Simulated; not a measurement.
# C4H6BBrSi: results and run times by method

C4H6BBrSi (SMILES BC1=C[SiH](Br)C=C1) has 13 atoms, and is taken here as neutral and with spin multiplicity 1. A run at the CCSD(T)/def2-SVP level (150 basis functions) took 75 s, on 2 threads of an Arm Neoverse V2. Every run below took under five minutes.

Neighbour distances include: Si–Br 2.24 Å, Si–C 1.86 to 1.88 Å, C–C 1.35 to 1.50 Å, B–C 1.55 Å. Single points, computed with an electronic-structure code. Each one ran with 2 threads of an Arm Neoverse V2.

| Method | Basis | Energy (hartree) | Correlation energy (hartree) | Wall time | Notes |
| --- | --- | --- | --- | --- | --- |
| MP2 | def2-TZVPP (329 functions) | −3042.18866 | −1.10956 | 26 s | 19 frozen orbitals |
| CCSD(T) | def2-SVP (150 functions) | −3041.46971 | −1.00668 | 75 s | 19 frozen orbitals |

No ratio is drawn from the two times, since the runs differ in settings.

Another geometry was used too. Neighbour distances include: Si–Br 2.23 Å, Si–C 1.88 Å, C–C 1.34 to 1.47 Å, B–C 1.55 Å. Single point, run with an electronic-structure code. Settings: def2-SVP (150 functions); no search from other starts. r²SCAN-D4 took 4.5 s on 2 threads of an Arm Neoverse V2. Result: energy −3043.84047 hartree, HOMO–LUMO gap 2.76 eV.

The CCSD(T)/def2-SVP run was launched with `dft run input.yaml --threads 2 --pin off --max-ram 5220MiB --events-out events.jsonl --progress --plain --runs-dir runs`.

Times are wall-clock times, each measured once on a shared host, where other jobs can slow it. The program was a development build of December 2026, and later builds may differ in speed. Unless noted, its times include a search for a lower state from other starts. Results belong to these settings; their convergence is not shown here.
